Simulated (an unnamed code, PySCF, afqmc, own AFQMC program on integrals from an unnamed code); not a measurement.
# What PBE and CCSDT(Q) cost for AlNH3

AlNH3 has 5 atoms, and is taken here as neutral and with spin multiplicity 2. A run at the CCSDT(Q)/cc-pVTZ level (106 basis functions) needed 27 s in the unnamed code, on one NVIDIA H100 GPU and 2 threads of an AMD EPYC 7R13 (Zen 3).

Neighbour distances: Al–N 1.77 Å, Al–H 1.60 Å, N–H 1.01 Å. Single points, run with the unnamed code.

| Method | Basis | Energy (hartree) | Correlation energy (hartree) | Wall time | Hardware | Notes |
| --- | --- | --- | --- | --- | --- | --- |
| PBE | cc-pVTZ (106 functions) | −298.79004 | – | 1.4 s | 1 × NVIDIA H100 + 2 threads, AMD EPYC 7R13 (Zen 3) | unrestricted |
| B97M-V | cc-pVTZ (106 functions) | −298.93075 | – | 1.7 s | 1 × NVIDIA H100 + 2 threads, AMD EPYC 7R13 (Zen 3) | unrestricted |
| r²SCAN | cc-pVTZ (106 functions) | −298.94196 | – | 2.4 s | 1 × NVIDIA H100 + 2 threads, AMD EPYC 7R13 (Zen 3) | unrestricted |
| HF | cc-pVTZ (106 functions) | −298.14371 | – | 0.76 s | 1 thread, AMD EPYC 7R13 (Zen 3) | unrestricted |
| B3LYP | cc-pVTZ (106 functions) | −299.02570 | – | 2.3 s | 1 × NVIDIA H100 + 2 threads, AMD EPYC 7R13 (Zen 3) | unrestricted |
| PBE0 | cc-pVTZ (106 functions) | −298.81805 | – | 2.4 s | 1 × NVIDIA H100 + 2 threads, AMD EPYC 7R13 (Zen 3) | unrestricted |
| ωB97M-V | cc-pVTZ (106 functions) | −298.95055 | – | 2.4 s | 1 × NVIDIA H100 + 2 threads, AMD EPYC 7R13 (Zen 3) | unrestricted |
| B2PLYP | cc-pVTZ (106 functions) | −298.83796 | – | 1.6 s | 1 × NVIDIA H100 + 2 threads, AMD EPYC 7R13 (Zen 3) | 6 frozen orbitals; unrestricted |
| RPA@PBE | cc-pVTZ (106 functions) | −298.61623 | −0.49483 | 1.6 s | 1 × NVIDIA H100 + 2 threads, AMD EPYC 7R13 (Zen 3) | 6 frozen orbitals; unrestricted |
| MRCISD+Q(3,5) | 6-31G (28 functions) | −298.21487 | – | 12 s | 1 thread, Intel Xeon at 2.5 GHz | frozen core; restricted open-shell |
| CCSD(T) | cc-pVTZ (106 functions) | −298.45458 | −0.31087 | 2.5 s | 1 × NVIDIA H100 + 2 threads, AMD EPYC 7R13 (Zen 3) | 6 frozen orbitals; unrestricted |
| CCSD(T) | def2-QZVPP (217 functions) | −298.48267 | −0.32824 | 5.5 s | 1 × NVIDIA H100 + 1 thread, AMD EPYC 7R13 (Zen 3) | 6 frozen orbitals; unrestricted |
| CCSDT(Q) | cc-pVTZ (106 functions) | −298.45566 | −0.31194 | 27 s | 1 × NVIDIA H100 + 2 threads, AMD EPYC 7R13 (Zen 3) | 6 frozen orbitals; unrestricted |

No ratio to PBE/cc-pVTZ is drawn for the higher levels, because of different hardware or settings or searches for a lower state. CCSDT(Q)/cc-pVTZ lies 1.08 millihartree below CCSD(T)/cc-pVTZ.

The geometry is the same as above. Single points, run with afqmc (an in-house AFQMC program). Settings: cc-pVDZ (47 functions); unrestricted; 11 correlated electrons; integrals made beforehand.

| Method | Energy (hartree) | Notes |
| --- | --- | --- |
| AFQMC/HF | −298.36758 | phaseless, with the HF trial state; statistical error 1.82 millihartree |
| AFQMC/HF | −298.36507 | phaseless, with the HF trial state; statistical error 0.90 millihartree |

Neighbour distances: Al–N 1.77 Å, Al–H 1.60 Å, N–H 1.01 Å. Single points, run with the unnamed code. Settings: unrestricted.

| Method | Basis | Energy (hartree) | Correlation energy (hartree) | Wall time | Hardware | Notes |
| --- | --- | --- | --- | --- | --- | --- |
| PBE | cc-pVTZ (106 functions) | −298.79004 | – | 4.5 s | 1 thread, Intel Xeon 6975P-C (Granite Rapids) |  |
| MP2 | cc-pVTZ (106 functions) | −298.42494 | −0.28123 | 2.3 s | 1 thread, Intel Xeon 6975P-C (Granite Rapids) | 6 frozen orbitals |
| full CI | STO-3G (17 functions) | −294.53330 | – | 6.0 s | 1 thread, Intel Xeon Platinum 8259CL (Cascade Lake) | 6 frozen orbitals |

No ratio to PBE/cc-pVTZ is drawn for MP2/cc-pVTZ or full CI/STO-3G, because of different hardware or settings or searches for a lower state. A busy host probably lengthened the run of full CI/STO-3G.

The geometry is the same as just above. Single points, run with PySCF 2.14.0. Settings: STO-3G (17 functions); unrestricted. Each one ran with 1 thread of an Arm Neoverse V1.

| Method | Energy (hartree) | Correlation energy (hartree) | Dipole (D) | Notes |
| --- | --- | --- | --- | --- |
| PBE | −295.03226 | – | 1.32 |  |
| r²SCAN | −295.20284 | – | 1.41 |  |
| B3LYP | −295.26232 | – | 1.36 |  |
| B2PLYP | −295.03328 | – | – | 6 frozen orbitals |
| MP2 | −294.50862 | −0.06488 | – | 6 frozen orbitals |
| CISD | −294.52785 | −0.08410 | – | 6 frozen orbitals |
| CCSD(T) | −294.53291 | −0.08917 | – | 6 frozen orbitals |
| CCSDT | −294.53337 | −0.08962 | – | 6 frozen orbitals |

CCSDT lies 0.46 millihartree below CCSD(T).

The CCSDT(Q)/cc-pVTZ run was launched with `dft run in.yaml --threads 2 --pin off --events-out ev --progress --plain --max-ram 15360MiB --backend cuda --devices 0, --max-vram 18GiB`.

Each time is the wall time of a single run on a shared host, where other jobs can slow it. Other jobs may have used the GPU too. The unnamed code was a development build of December 2026, and later builds may differ in speed. Unless noted, its times include a search for a lower state from other starts. Results belong to these settings; their convergence is not shown here.
